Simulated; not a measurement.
Timings for Na2ZnSn2S6: r²SCAN, HSE06 and more

The system is a periodic cell of composition Na2ZnSn2S6. A run at the HSE06 level (22 atoms, 2×2×2 k mesh) took 3.8 min, on 6 threads of an AMD EPYC 9R45 (Zen 5). Every run below took under five minutes.

Cell: 22 atoms, space group Fdd2, edges of 12.405, 7.490 and 13.533 Å, angles of 65.1°, 33.2° and 81.7°, 25.79 Å³ per atom. Single points with forces, stress, DOS, Bader charges, populations and fields on a grid, computed with an electronic-structure code. Settings: no spin polarisation. Each one ran with 6 threads of an AMD EPYC 9R45 (Zen 5).

Method  Basis                         k mesh  Gap (eV)  Pressure (GPa)  Largest force (eV/Å)  Wall time  Notes
r²SCAN  PAW (an earlier set), 500 eV  4×4×4   2.20      0.0             0.006                 87 s       also bands on a path
HSE06   PAW (an earlier set), 420 eV  2×2×2   2.83      0.1             0.171                 3.8 min    also bands on a path
PBE0    PAW (an earlier set), 420 eV  2×2×2   3.54      0.0             0.192                 1.7 min

No ratio to r²SCAN is drawn for HSE06 or PBE0, since the runs differ in settings.

Starting cell: 22 atoms, space group Fdd2, edges of 12.340, 7.430 and 13.451 Å, angles of 65.2°, 33.1° and 81.7°, 25.28 Å³ per atom. Relaxation of cell and atoms, run with an electronic-structure code. Settings: plane waves to 500 eV with PAW (an earlier set); a 4×4×4 k mesh; no spin polarisation. r²SCAN took 1.7 min on 6 threads of an AMD EPYC 9R45 (Zen 5). Result: relaxed volume 25.79 Å³/atom, gap 2.20 eV.

The HSE06 run was launched with:
    dft run input.yaml --threads 6 --pin off --max-ram 14336MiB --backend cpu --events-out ev --progress --plain --runs-dir out

Times are wall-clock times, each measured once on a host shared with other jobs, which makes it rough. The program was a development build of December 2026, and later builds may differ in speed. Gaps are read on the k mesh, which can miss the band edges. Results belong to these settings; their convergence is not shown here.
